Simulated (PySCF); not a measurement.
# C7H8NPSe at 2 levels of theory: results, times and hardware

C7H8NPSe (SMILES C=CC1=C(C)P1(=[Se])CC#N) has 18 atoms, and is taken here as neutral and with spin multiplicity 1. An NMR calculation at the PBE0/pcSseg-1 level (241 basis functions) finished in 69 s in PySCF, on 1 thread of an Arm Neoverse V1. Every run below took under five minutes.

Neighbour distances include: P–Se 2.09 Å, C–P 1.77 to 1.86 Å, C–N 1.16 Å, C–C 1.34 to 1.47 Å. NMR calculations, computed with PySCF 2.14.0 (with in-house routines). Settings: pcSseg-1 (241 functions); density fitting. Hardware for each run: 1 thread of an Arm Neoverse V1.

| Method | Mean C shielding (ppm) | Mean H shielding (ppm) | HOMO–LUMO gap (eV) | Wall time | Notes |
| --- | --- | --- | --- | --- | --- |
| PBE0 | 79.1 | 26.92 | 4.91 | 69 s | continuum solvent, dichloromethane |
| WP04 | 68.0 | 27.63 | 3.50 | 66 s |  |

No ratio is drawn from the two times, since the runs differ in settings.

Times are wall-clock times, each measured once on a host shared with other jobs, which makes it rough. Results belong to these settings; their convergence is not shown here.
